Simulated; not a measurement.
# What PBE and MP2 cost for Na13

Na13 has 13 atoms, and is taken here with a charge of +1 and with spin multiplicity 3, which need not be its ground state. A run at the MP2/def2-SVP level (195 basis functions) needed 82 s, on 4 threads of an Intel Xeon at 2.5 GHz, building on an earlier run. Every run below took under ten minutes.

Neighbour distances: Na–Na 3.34 to 4.01 Å. Single points, run with an electronic-structure code. Settings: unrestricted; no search from other starts; started from an earlier run. Each run used 4 threads of an Intel Xeon at 2.5 GHz.
- PBE (def2-TZVP, 416 functions): 78 s; energy −2108.28752 hartree
- PBE0 (def2-TZVP, 416 functions): 3.3 min; energy −2108.46172 hartree
- r²SCAN0 (def2-TZVP, 416 functions): 7.0 min; energy −2109.27006 hartree
- PBE-QIDH (def2-TZVP, 416 functions; 13 frozen orbitals): 6.6 min; energy −2107.96792 hartree
- MP2 (def2-SVP, 195 functions; 13 frozen orbitals): 82 s; energy −2103.41984 hartree, correlation energy −0.15241 hartree

No ratio to PBE/def2-TZVP is drawn for the higher levels, because of different settings or a start from an earlier run. ⟨S²⟩ of the unrestricted determinant reaches 3.61, against 2.00 for a pure spin state.

The MP2/def2-SVP run was launched with `dft run in.yaml --threads 4 --pin off --events-out ev --progress --plain --max-ram 9574MiB`.

Times are wall-clock times, each measured once on a host shared with other jobs, which makes it rough. The program was a development build of December 2026, and later builds may differ in speed. The results hold for the settings shown, and need not be converged.
